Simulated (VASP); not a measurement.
# How long does r²SCAN take for Pd9C8?

The system is an interface cell of composition Pd9C8. A run at the r²SCAN level (17 atoms, 9×9×1 k mesh) took 76 min in VASP, with 1 MPI rank on an Intel Xeon (Emerald Rapids).

Cell: 17 atoms, edges of 4.889, 4.889 and 21.132 Å, angles of 90°, 90° and 120°. Single point with forces, stress and fields on a grid, computed with VASP 6.6.1. Settings: plane waves to 520 eV with PAW (C, Pd); a 6×6×1 k mesh; no spin polarisation. LDA took 8.1 min with 1 MPI rank on an Intel Xeon Platinum 8488C (Sapphire Rapids). Result: no gap, largest force 0.006 eV/Å.

Another structure of this composition: 17 atoms, edges of 4.911, 4.911 and 21.415 Å, angles of 90°, 90° and 120°. Single point with forces and stress, run with VASP 6.6.1. Settings: plane waves to 580 eV with PAW (C, Pd); a 9×9×1 k mesh; no spin polarisation. r²SCAN took 76 min with 1 MPI rank on an Intel Xeon (Emerald Rapids). Result: no gap, largest force 0.013 eV/Å.

The time of r²SCAN includes a first step with PBE, which took 17 min.

Each step of the r²SCAN run was launched with `mpirun -np 1 vasp_std > vasp.out`.

Times are wall-clock times, each measured once on a shared host, where other jobs can slow it. The results hold for the settings shown, and need not be converged.
